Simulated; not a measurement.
# C7H5FO at 2 levels of theory: results, times and hardware

C7H5FO (SMILES C#Cc1cc(F)c(C)o1) has 14 atoms, and is taken here as neutral and with spin multiplicity 1. A run at the r²SCAN-D4/def2-SVP level (151 basis functions) needed 1.9 s, on 4 threads of an Arm Neoverse V1. Every run below took under ten seconds.

Neighbour distances: C–F 1.34 Å, C–O 1.35 to 1.36 Å, C–C 1.20 to 1.48 Å, C–H 1.05 to 1.09 Å. Single points, run with an electronic-structure code. Each one ran with 4 threads of an Arm Neoverse V1.

| Method | Basis | Energy (hartree) | Wall time | Notes |
| --- | --- | --- | --- | --- |
| r²SCAN-D4 | def2-SVP (151 functions) | −444.15374 | 1.9 s | no search from other starts |
| HF | STO-3G (50 functions) | −436.52044 | 0.23 s |  |

No ratio is drawn from the two times, since the runs differ in settings.

The r²SCAN-D4/def2-SVP run was launched with `dft run input.yaml --threads 4 --pin off --max-ram 7830MiB --events-out events.jsonl --progress --plain --runs-dir runs`.

Each time is the wall time of a single run on a host shared with other jobs, which makes it rough. The program was a development build of December 2026, and later builds may differ in speed. Unless noted, its times include a search for a lower state from other starts. Results belong to these settings; their convergence is not shown here.
